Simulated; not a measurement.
# B4Si: results and run times by method

B4Si has 5 atoms, and is taken here with a charge of +1 and with spin multiplicity 2. A run at the MP2/def2-TZVP level (161 basis functions) finished in 2.3 s, on 4 threads of an Arm Neoverse V2, building on an earlier run. Every run below took under a minute.

Neighbour distances: B–Si 2.00 Å, B–B 1.53 to 1.63 Å. Single points, run with an electronic-structure code. Settings: def2-TZVP (161 functions); unrestricted; no search from other starts; started from an earlier run. Hardware for each run: 4 threads of an Arm Neoverse V2.

| Method | Energy (hartree) | Correlation energy (hartree) | Wall time | Notes |
| --- | --- | --- | --- | --- |
| PBE-D4 | −388.01394 | – | 3.0 s | also forces |
| B97M-V | −388.29348 | – | 17 s |  |
| r²SCAN-D4 | −388.20938 | – | 16 s |  |
| LC-ωPBE | −388.04943 | – | 6.5 s |  |
| PBE0-D4 | −388.03719 | – | 5.5 s |  |
| ωB97M-V | −388.24124 | – | 18 s |  |
| MP2 | −387.45045 | −0.34023 | 2.3 s | 9 frozen orbitals |

No ratio to PBE-D4 is drawn for the higher levels, since the runs differ in settings. ⟨S²⟩ of the unrestricted determinant reaches 2.32, against 0.75 for a pure spin state.

The MP2 run was launched with `dft run in.yaml --threads 4 --pin off --events-out ev --progress --plain --max-ram 4787MiB`.

Each time is the wall time of a single run on a shared host, where other jobs can slow it. The times of the program are those of a development build of December 2026. The results hold for the settings shown, and need not be converged.
